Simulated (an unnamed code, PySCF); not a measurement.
# C4H12NP: results and run times by method

C4H12NP (SMILES CCN(P)CC) has 18 atoms, and is taken here as neutral and with spin multiplicity 1. A run at the CCSD(T)/def2-SVP level (148 basis functions) needed 34 s in the unnamed code, on 4 threads of an Arm Neoverse V1.

Neighbour distances include: P–N 1.71 Å, C–N 1.45 Å, C–C 1.52 Å, P–H 1.43 to 1.44 Å. Single points, run with the unnamed code. Each run used 4 threads of an Arm Neoverse V1.
- MP2 (def2-TZVPP, 365 functions; 10 frozen orbitals): 11 s; energy −554.79894 hartree, correlation energy −1.07777 hartree
- CCSD(T) (def2-SVP, 148 functions; 10 frozen orbitals): 34 s; energy −554.35338 hartree, correlation energy −0.98500 hartree

No ratio is drawn from the two times, since the runs differ in settings.

Another geometry was used too. Neighbour distances include: P–N 1.69 Å, C–N 1.45 Å, C–C 1.53 Å, P–H 1.40 to 1.42 Å. NMR calculation with field gradients and fields on a grid, run with PySCF 2.14.0 (with in-house routines). Settings: pcSseg-1 (169 functions); density fitting; PBE0. Result: mean C shielding 149.6 ppm, mean H shielding 29.30 ppm, HOMO–LUMO gap 6.95 eV.

Another geometry was used too. Neighbour distances include: P–N 1.69 Å, C–N 1.45 Å, C–C 1.53 Å, P–H 1.41 Å. Single point, computed with the unnamed code. Settings: def2-SVP (148 functions); no search from other starts. r²SCAN-D4 took 2.4 s on 4 threads of an Arm Neoverse V1. Result: energy −555.31211 hartree.

The CCSD(T)/def2-SVP run was launched with `dft run input.yaml --threads 4 --pin off --max-ram 7830MiB --events-out events.jsonl --progress --plain --runs-dir runs`.

Times are wall-clock times, each measured once on a shared host, where other jobs can slow it. The unnamed code was a development build of December 2026, and later builds may differ in speed. Unless noted, its times include a search for a lower state from other starts. The results hold for the settings shown, and need not be converged.
